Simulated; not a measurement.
Timings for CuAl4: PBE, r²SCAN and more

The system is a crystal of composition CuAl4. A run at the r²SCAN level (10 atoms, 18×18×2 k mesh) finished in 1.9 min, on 4 threads of an Arm Neoverse V1. Every run below took under five minutes.

Cell: 10 atoms, space group P-6m2, edges of 2.824, 2.824 and 22.431 Å, angles of 90°, 90° and 120°, 15.49 Å³ per atom. Single points with forces and stress, run with an electronic-structure code. Settings: no spin polarisation. Each one ran with 4 threads of an Arm Neoverse V1.

Method  Basis        k mesh   Gap (eV)  Pressure (GPa)  Largest force (eV/Å)  Wall time  Notes
LDA     PAW, 420 eV  18×18×2  none      −4.8            0.241                 77 s       also bands on a path, DOS, Bader charges, populations and fields on a grid
PBE     PAW, 420 eV  6×6×1    none      0.4             0.136                 1.7 s
r²SCAN  PAW, 500 eV  18×18×2  none      −3.4            0.035                 1.9 min    also bands on a path, DOS, Bader charges, populations and fields on a grid

No ratio to PBE is drawn for r²SCAN, since the runs differ in settings.

The r²SCAN run was launched with:
    dft run input.yaml --threads 4 --pin off --max-ram 8192MiB --backend cpu --events-out ev --progress --plain --runs-dir out

Each time is the wall time of a single run on a host shared with other jobs, which makes it rough. The program was a development build of December 2026, and later builds may differ in speed. The results hold for the settings shown, and need not be converged.
